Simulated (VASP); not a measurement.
# The cost of calculations on CuZn3S4

The system is a crystal of composition CuZn3S4. A run at the r²SCAN level (8 atoms, 6×6×6 k mesh) took 15 min in VASP, with 1 MPI rank on an AMD EPYC (Zen 3).

Cell: 8 atoms, space group Pm-3m, edges of 5.053 Å, angles of 90°, 16.12 Å³ per atom. Single points, run with VASP 6.6.1. Settings: a 6×6×6 k mesh; no spin polarisation.

| Method | Basis | Gap (eV) | Pressure (GPa) | Wall time | Hardware |
| --- | --- | --- | --- | --- | --- |
| PBE | PAW (Cu, S, Zn), 600 eV | none | 0.2 | 1.8 min | 1 MPI rank, Intel Xeon |
| r²SCAN | PAW (Cu, S, Zn), 660 eV | none | −2.2 | 15 min | 1 MPI rank, AMD EPYC (Zen 3) |

No cost ratio is given, since the runs differ in hardware and settings. The time of r²SCAN includes a first step with PBE, which took 4.4 min.

Each step of the r²SCAN run was launched with `mpirun -np 1 vasp_std > vasp.out`.

Times are wall-clock times, each measured once on a shared host, where other jobs can slow it. The results hold for the settings shown, and need not be converged.
